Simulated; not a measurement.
Li2MgGeTe4 at 3 levels of theory: results, times and hardware

The system is a crystal of composition Li2MgGeTe4. A run at the r²SCAN level (8 atoms, 6×6×6 k mesh) needed 53 s, on 2 threads of an Arm Neoverse V1.

Cell: 8 atoms, space group I-4, edges of 7.574 Å, angles of 129.5°, 129.5° and 74.1°, 31.50 Å³ per atom. Single points with forces and stress, run with an electronic-structure code. Settings: a 6×6×6 k mesh; no spin polarisation. Each run used 2 threads of an Arm Neoverse V1.

Method  Basis        Gap (eV)  Pressure (GPa)  Largest force (eV/Å)  Wall time  Notes
PBE     PAW, 420 eV  1.21      0.8             0.207                 33 s       also bands on a path
r²SCAN  PAW, 500 eV  1.46      0.0             0.003                 53 s

No cost ratio is given, since the runs differ in settings.

Starting cell: 8 atoms, space group I-4, edges of 7.503 Å, angles of 129.5°, 129.5° and 74.2°, 30.64 Å³ per atom. Relaxation of cell and atoms, run with an electronic-structure code. Settings: plane waves to 500 eV with PAW; a 6×6×6 k mesh; no spin polarisation. r²SCAN+rVV10 took 2.0 min on 4 threads of an Arm Neoverse V1. Result: relaxed volume 30.92 Å³/atom, gap 1.40 eV.

The r²SCAN run was launched with:
    dft run input.yaml --threads 2 --pin off --max-ram 3686MiB --backend cpu --events-out ev --progress --plain --runs-dir out

Times are wall-clock times, each measured once on a shared host, where other jobs can slow it. The times of the program are those of a development build of December 2026. Gaps are read on the k mesh, which can miss the band edges. The results hold for the settings shown, and need not be converged.
